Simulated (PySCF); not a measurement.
How long does MP2 take for C5H6N?

C5H6N has 12 atoms, and is taken here with a charge of +1 and with spin multiplicity 1. A run at the MP2/def2-QZVPP level (522 basis functions) needed 32 s in PySCF, on 2 threads of an AMD EPYC (Zen 3).

Neighbour distances: C–N 1.34 Å, C–C 1.37 to 1.39 Å, N–H 1.01 Å, C–H 1.08 Å. Single points, computed with PySCF 2.14.0. Settings: density fitting. Each run used 2 threads of an AMD EPYC (Zen 3).

Method     Basis                       Energy (hartree)  Correlation energy (hartree)  HOMO–LUMO gap (eV)  Wall time  Notes
PBE-D4     def2-TZVPP (270 functions)  −248.43552        –                             4.55                56 s
SVWN5      def2-TZVPP (270 functions)  −246.51716        –                             4.54                40 s
r²SCAN-D4  def2-TZVPP (270 functions)  −248.60210        –                             4.86                92 s
B3LYP-D4   def2-TZVPP (270 functions)  −248.76586        –                             6.02                38 s
PBE0-D4    def2-TZVPP (270 functions)  −248.45547        –                             6.44                39 s
ωB97M-V    def2-TZVPP (270 functions)  −248.64185        –                             10.64               3.3 min
PBE-QIDH   def2-TZVPP (270 functions)  −248.40334        –                             –                   37 s       6 frozen orbitals
MP2        def2-QZVPP (522 functions)  −248.20159        −1.03008                      –                   32 s       6 frozen orbitals
CCSD(T)    def2-SVP (114 functions)    −247.76031        −0.87273                      –                   2.3 min    6 frozen orbitals

At the same numerical settings on the same kind of machine, r²SCAN-D4/def2-TZVPP took about 1.7 times as long as PBE-D4/def2-TZVPP, ωB97M-V/def2-TZVPP about 3.5 times and PBE-QIDH/def2-TZVPP about 0.66 times. A ratio under one can come from fewer iterations or a quieter host. No ratio to PBE-D4/def2-TZVPP is drawn for MP2/def2-QZVPP or CCSD(T)/def2-SVP, since the runs differ in settings.

The MP2/def2-QZVPP run was launched with:
    python input.py

Each time is the wall time of a single run on a host shared with other jobs, which makes it rough. Results belong to these settings; their convergence is not shown here.
